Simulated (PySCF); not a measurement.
# C3H6FP at 2 levels of theory: results, times and hardware

C3H6FP (SMILES CC[C-](F)[PH]) has 11 atoms, and is taken here with a charge of −1 and with spin multiplicity 2. A run at the ωB97X-D3(BJ)/ma-def2-TZVP level (217 basis functions) needed 61 s in PySCF, on 1 thread of an Intel Xeon at 2.7 GHz. Every run below took under five minutes.

Neighbour distances include: C–P 1.79 Å, C–F 1.40 Å, C–C 1.49 to 1.53 Å, P–H 1.44 Å. Single points, computed with PySCF 2.14.0 (with in-house routines). Settings: unrestricted; density fitting. Hardware for each run: 1 thread of an Intel Xeon at 2.7 GHz.

| Method | Basis | Energy (hartree) | Wall time | Notes |
| --- | --- | --- | --- | --- |
| PBE-D3(BJ) | 6-31+G* (106 functions) | −558.67159 | 15 s |  |
| ωB97X-D3(BJ) | ma-def2-TZVP (217 functions) | −559.27409 | 61 s | also fields on a grid |

No cost ratio is given, since the runs differ in settings. The highest filled level lies above zero in at least one run, where the extra charge is then held only by the finite basis.

Each time is the wall time of a single run on a host shared with other jobs, which makes it rough. Results belong to these settings; their convergence is not shown here.
